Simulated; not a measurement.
# C2H9NSi at 2 levels of theory: results, times and hardware

C2H9NSi (SMILES CC[SiH2]N) has 13 atoms, and is taken here as neutral and with spin multiplicity 3, which need not be its ground state. A run at the r²SCAN0-D3(BJ)-ATM/def2-SVP level (105 basis functions) needed 18 s, on 4 threads of an Arm Neoverse V1.

Neighbour distances include: Si–N 1.72 Å, Si–C 1.87 Å, C–C 1.53 Å, Si–H 1.49 to 1.50 Å. Single point with forces, computed with an electronic-structure code. Settings: def2-SVP (105 functions); unrestricted. r²SCAN0-D3(BJ)-ATM took 18 s on 4 threads of an Arm Neoverse V1. Result: energy −425.35232 hartree, dipole 0.90 D.

Another geometry was used too. Neighbour distances include: Si–N 1.73 Å, Si–C 1.91 Å, C–C 1.53 Å, Si–H 1.46 Å. Single point, computed with an electronic-structure code. Settings: def2-SVP (105 functions); unrestricted; no search from other starts. r²SCAN-D4 took 3.6 s on 2 threads of an Arm Neoverse V2. Result: energy −425.37186 hartree.

The r²SCAN0-D3(BJ)-ATM run was launched with `dft run in.yaml --threads 4 --pin off --events-out ev --progress --plain --max-ram 10444MiB`.

Each time is the wall time of a single run on a shared host, where other jobs can slow it. The times of the program are those of a development build of December 2026. Unless noted, its times include a search for a lower state from other starts. The results hold for the settings shown, and need not be converged.
